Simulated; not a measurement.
# C2H3MgO: results and run times by method

C2H3MgO (SMILES C[C-]1[O][Mg]1) has 7 atoms, and is taken here with a charge of −1 and with spin multiplicity 1. A run at the CCSD(T)/def2-TZVPPD level (200 basis functions) finished in 2.4 min, on 2 threads of an Intel Xeon at 2.7 GHz. Every run below took under five minutes.

Neighbour distances include: Mg–O 2.25 Å, Mg–C 2.25 Å, C–O 1.25 Å, C–C 1.52 Å. Single points, run with an electronic-structure code. Settings: def2-TZVPPD (200 functions). Each run used 2 threads of an Intel Xeon at 2.7 GHz.
- PBE-D4: 4.5 s; energy −353.07036 hartree
- r²SCAN-D4: 6.5 s; energy −353.25526 hartree
- B3LYP-D4: 5.5 s; energy −353.40525 hartree
- PBE0-D4: 4.9 s; energy −353.08957 hartree, HOMO–LUMO gap 2.56 eV
- ωB97M-V: 15 s; energy −353.30015 hartree
- CCSD(T) (4 frozen orbitals): 2.4 min; energy −352.81341 hartree, correlation energy −0.82773 hartree

On like hardware and at like settings, r²SCAN-D4 took about 1.4 times as long as PBE-D4, ωB97M-V about 3.2 times and CCSD(T) about 31 times. The highest filled level lies above zero in at least one run, where the extra charge is then held only by the finite basis.

The CCSD(T) run was launched with `dft run in.yaml --threads 2 --pin off --events-out ev --progress --plain --max-ram 4352MiB`.

Each time is the wall time of a single run on a host shared with other jobs, which makes it rough. The program was a development build of December 2026, and later builds may differ in speed. Unless noted, its times include a search for a lower state from other starts. Results belong to these settings; their convergence is not shown here.
